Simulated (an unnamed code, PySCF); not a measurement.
C5H6F3N: results and run times by method

C5H6F3N (SMILES N=C1CC(F)C(F)C1F) has 15 atoms, and is taken here as neutral and with spin multiplicity 1. A run at the CCSD(T)/def2-SVP level (156 basis functions) finished in 64 s in the unnamed code, on 4 threads of an Arm Neoverse V2.

Neighbour distances include: C–F 1.37 to 1.39 Å, C–N 1.27 Å, C–C 1.52 to 1.53 Å, N–H 1.03 Å. Single points, computed with the unnamed code. Each one ran with 4 threads of an Arm Neoverse V2.

Method   Basis                       Energy (hartree)  Correlation energy (hartree)  Wall time  Notes
MP2      def2-TZVPP (363 functions)  −547.54699        −1.75036                      11 s       9 frozen orbitals
CCSD(T)  def2-SVP (156 functions)    −546.61304        −1.47054                      64 s       9 frozen orbitals

No cost ratio is given, since the runs differ in settings.

Another geometry was used too. Neighbour distances include: C–F 1.35 to 1.38 Å, C–N 1.26 Å, C–C 1.50 to 1.60 Å, N–H 1.05 Å. The geometry need not be a minimum. NMR calculation, run with PySCF 2.14.0 (with in-house routines). Settings: pcSseg-1 (183 functions); density fitting; PBE0. Result: mean C shielding 80.9 ppm, mean H shielding 26.16 ppm, HOMO–LUMO gap 6.80 eV.

Another geometry was used too. Neighbour distances include: C–F 1.37 to 1.38 Å, C–N 1.25 Å, C–C 1.51 to 1.54 Å, N–H 1.02 Å. Single point, computed with the unnamed code. Settings: def2-SVP (156 functions); no search from other starts. r²SCAN-D4 took 2.3 s on 4 threads of an Arm Neoverse V2. Result: energy −547.70723 hartree.

The CCSD(T)/def2-SVP run was launched with:
    dft run input.yaml --threads 4 --pin off --max-ram 7830MiB --events-out events.jsonl --progress --plain --runs-dir runs

Times are wall-clock times, each measured once on a host shared with other jobs, which makes it rough. The times of the unnamed code are those of a development build of December 2026. Unless noted, its times include a search for a lower state from other starts. Results belong to these settings; their convergence is not shown here.
